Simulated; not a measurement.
# The cost of calculations on GeSbH2OF

GeSbH2OF (SMILES [F][Sb]1[OH+][GeH-]1) has 6 atoms, and is taken here as neutral and with spin multiplicity 1. A run at the r²SCAN-D4/def2-SVP level (96 basis functions) finished in 3.3 s, on 1 thread of an Intel Xeon Platinum 8259CL (Cascade Lake). Every run below took under ten seconds.

Neighbour distances include: Ge–Sb 2.66 Å, Sb–F 2.05 Å, Sb–O 2.17 Å, Ge–O 2.08 Å. Single points, run with an electronic-structure code. Each one ran with 1 thread of an Intel Xeon Platinum 8259CL (Cascade Lake).
- r²SCAN-D4 (def2-SVP, 96 functions; no search from other starts; core potential): 3.3 s; energy −2493.14678 hartree, HOMO–LUMO gap 2.25 eV
- HF (STO-3G, 57 functions): 1.2 s; energy −8476.10263 hartree

No ratio is drawn from the two times, since the runs differ in settings.

The r²SCAN-D4/def2-SVP run was launched with `dft run input.yaml --threads 1 --pin off --max-ram 2610MiB --events-out events.jsonl --progress --plain --runs-dir runs`.

Times are wall-clock times, each measured once on a shared host, where other jobs can slow it. The program was a development build of December 2026, and later builds may differ in speed. Unless noted, its times include a search for a lower state from other starts. The results hold for the settings shown, and need not be converged.
